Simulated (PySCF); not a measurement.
# Timings for C3H9O: BP86, PBE0 and more

C3H9O (SMILES CC(C)[OH2+]) has 13 atoms, and is taken here with a charge of +1 and with spin multiplicity 1. A run at the PBE0-D3(BJ)/def2-TZVPP level (250 basis functions) finished in 16 s in PySCF, on 1 thread of an Arm Neoverse N1. Every run below took under a minute.

Neighbour distances: C–O 1.56 Å, C–C 1.50 Å, O–H 0.98 Å, C–H 1.10 Å. Single points, run with PySCF 2.14.0 (with in-house routines). Settings: density fitting. Each one ran with 1 thread of an Arm Neoverse N1.

| Method | Basis | Energy (hartree) | HOMO–LUMO gap (eV) | Wall time |
| --- | --- | --- | --- | --- |
| BP86-D3(BJ) | def2-TZVP (178 functions) | −194.75773 | 7.45 | 20 s |
| OPBE | def2-TZVP (178 functions) | −194.66553 | 7.43 | 20 s |
| M06-L | def2-TZVP (178 functions) | −194.71713 | 8.38 | 35 s |
| HF | def2-TZVP (178 functions) | −193.51759 | 16.57 | 2.6 s |
| B3LYP-D3(BJ) | def2-TZVP (178 functions) | −194.77020 | 9.19 | 9.2 s |
| B97-2 | def2-TZVP (178 functions) | −194.68478 | 9.54 | 9.1 s |
| PBE0-D3(BJ) | def2-TZVP (178 functions) | −194.52588 | 9.79 | 10 s |
| PBE0-D3(BJ) | def2-TZVPP (250 functions) | −194.53085 | 9.79 | 16 s |

On like hardware and at like settings, PBE0-D3(BJ)/def2-TZVP took about 0.51 times as long as BP86-D3(BJ)/def2-TZVP. A ratio under one can come from fewer iterations or a quieter host. No ratio to BP86-D3(BJ)/def2-TZVP is drawn for M06-L/def2-TZVP or PBE0-D3(BJ)/def2-TZVPP, since the runs differ in settings.

Each time is the wall time of a single run on a shared host, where other jobs can slow it. The results hold for the settings shown, and need not be converged.
